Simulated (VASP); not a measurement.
# What PBEsol and r²SCAN cost for ReRu

The system is a crystal of composition ReRu. A run at the r²SCAN level (2 atoms, 14×14×14 k mesh) took 3.1 min in VASP, with 1 MPI rank on an Intel Xeon Platinum 8488C (Sapphire Rapids). Every run below took under five minutes.

Starting cell: 2 atoms, space group Pm-3m, edges of 2.987 Å, angles of 90°, 13.33 Å³ per atom. Relaxation of cell and atoms, computed with VASP 6.6.1. Settings: plane waves to 600 eV with PAW (Re, Ru_pv); a 6×6×6 k mesh; no spin polarisation. PBEsol took 36 s with 1 MPI rank on an Intel Xeon Platinum 8375C (Ice Lake). Result: relaxed volume 14.27 Å³/atom, no gap.

Another cell: 2 atoms, space group Pm-3m, edges of 3.065 Å, angles of 90°, 14.39 Å³ per atom. Single point, computed with VASP 6.6.1. Settings: plane waves to 660 eV with PAW (Re, Ru_pv); a 14×14×14 k mesh; no spin polarisation. r²SCAN took 3.1 min with 1 MPI rank on an Intel Xeon Platinum 8488C (Sapphire Rapids). Result: no gap, pressure 1.2 GPa.

The time of r²SCAN includes a first step with PBE, which took 46 s.

Each step of the r²SCAN run was launched with `mpirun -np 1 vasp_std > vasp.out`.

Each time is the wall time of a single run on a host shared with other jobs, which makes it rough. The results hold for the settings shown, and need not be converged.
